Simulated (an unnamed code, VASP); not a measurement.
# What HSE06 cost for Al8Ge16As8

The system is an interface cell of composition Al8Ge16As8. A run at the HSE06 level (32 atoms, 4×3×1 k mesh) finished in 50 s in the unnamed code, on one NVIDIA H100 GPU and 4 threads of an AMD EPYC 7R13 (Zen 3).

Cell: 32 atoms, edges of 4.012, 5.674 and 32.142 Å, angles of 90°. Single points with forces, populations and analysis of states, computed with the unnamed code. Settings: a 4×3×1 k mesh; no spin polarisation. Each run used one NVIDIA H100 GPU and 4 threads of an AMD EPYC 7R13 (Zen 3).
- r²SCAN (plane waves to 500 eV with PAW): 4.7 s; gap 0.81 eV, largest force 0.031 eV/Å
- HSE06 (plane waves to 420 eV with PAW): 50 s; gap 1.10 eV, largest force 0.050 eV/Å

No cost ratio is given, since the runs differ in settings.

Another structure of this composition: 32 atoms, edges of 4.050, 5.728 and 32.541 Å, angles of 90°. Single point with forces and stress, run with VASP 6.6.1. Settings: plane waves to 410 eV with PAW (Al, As, Ge_d); an 8×6×1 k mesh; no spin polarisation. PBE result: gap 0.22 eV, largest force 0.018 eV/Å.

The HSE06 run was launched with `dft run in.yaml --threads 4 --pin off --max-ram 42750MiB --runs-dir r --events-out ev --progress --plain --backend cuda --devices 0, --max-vram 37GiB`.

Each time is the wall time of a single run on a shared host, where other jobs can slow it. Other jobs may have used the GPU too. The times of the unnamed code are those of a development build of December 2026. Gaps lie between the cell's highest filled and lowest empty level on the k mesh. Results belong to these settings; their convergence is not shown here.
